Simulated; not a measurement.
# How long does r²SCAN take for WMo2Se6?

The system is a crystal of composition WMo2Se6. A run at the r²SCAN level (9 atoms, 6×6×4 k mesh) took 2.3 min, on 4 threads of an Intel Xeon Platinum 8259CL (Cascade Lake). Every run below took under five minutes.

Cell: 9 atoms, space group P-62m, edges of 5.753, 5.753 and 8.219 Å, angles of 90°, 90° and 120°, 26.18 Å³ per atom. Single points with forces and stress, run with an electronic-structure code. Settings: no spin polarisation.
- PBE (plane waves to 420 eV with PAW; 6×6×2 mesh): 5.6 s on 4 threads of an Intel Xeon Platinum 8259CL (Cascade Lake); gap 1.39 eV, pressure 0.0 GPa, largest force 0.002 eV/Å
- PBEsol (plane waves to 420 eV with PAW; 6×6×4 mesh; also bands on a path, DOS, Bader charges, populations and fields on a grid): 3.2 min on 1 thread of an Intel Xeon 6975P-C (Granite Rapids); gap 1.39 eV, pressure −3.3 GPa, largest force 0.398 eV/Å
- r²SCAN (plane waves to 500 eV with PAW; 6×6×4 mesh; also bands on a path, DOS, Bader charges, populations and fields on a grid): 2.3 min on 4 threads of an Intel Xeon Platinum 8259CL (Cascade Lake); gap 1.48 eV, pressure −1.3 GPa, largest force 0.283 eV/Å

No ratio to PBE is drawn for r²SCAN, since the runs differ in settings.

The r²SCAN run was launched with `dft run input.yaml --threads 4 --pin off --max-ram 8192MiB --backend cpu --events-out ev --progress --plain --runs-dir out`.

Times are wall-clock times, each measured once on a shared host, where other jobs can slow it. The times of the program are those of a development build of December 2026. Gaps are read on the k mesh, which can miss the band edges. Results belong to these settings; their convergence is not shown here.
